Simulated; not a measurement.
# Timings for PbSiC2: PBE and r²SCAN

The system is a crystal of composition PbSiC2. A relaxation of cell and atoms at the r²SCAN level (12 atoms, 6×6×6 k mesh) took 3.7 min, on 2 threads of an Intel Xeon 6975P-C (Granite Rapids).

Starting cell: 12 atoms, space group Cm, edges of 5.588, 5.903 and 5.903 Å, angles of 120°, 90° and 90°, 14.05 Å³ per atom. Relaxation of cell and atoms, run with an electronic-structure code. Further output: fields on a grid. Settings: plane waves to 500 eV with PAW; a 6×6×6 k mesh; no spin polarisation. r²SCAN took 3.7 min on 2 threads of an Intel Xeon 6975P-C (Granite Rapids). Result: relaxed volume 13.79 Å³/atom, gap 1.46 eV.

Starting cell: 12 atoms, space group P3m1, edges of 5.629, 5.947 and 5.947 Å, angles of 120°, 90° and 90°, 14.37 Å³ per atom. Relaxation of cell and atoms, run with an electronic-structure code. Settings: plane waves to 420 eV with PAW; a 6×6×6 k mesh; no spin polarisation. PBE took 2.1 min on 2 threads of an Intel Xeon Platinum 8488C (Sapphire Rapids). Result: relaxed volume 14.35 Å³/atom, gap 0.62 eV.

The r²SCAN run was launched with `dft run input.yaml --threads 2 --pin off --max-ram 5120MiB --backend cpu --events-out ev --progress --plain --runs-dir out`.

Times are wall-clock times, each measured once on a shared host, where other jobs can slow it. The times of the program are those of a development build of December 2026. Gaps are read on the k mesh, which can miss the band edges. The results hold for the settings shown, and need not be converged.
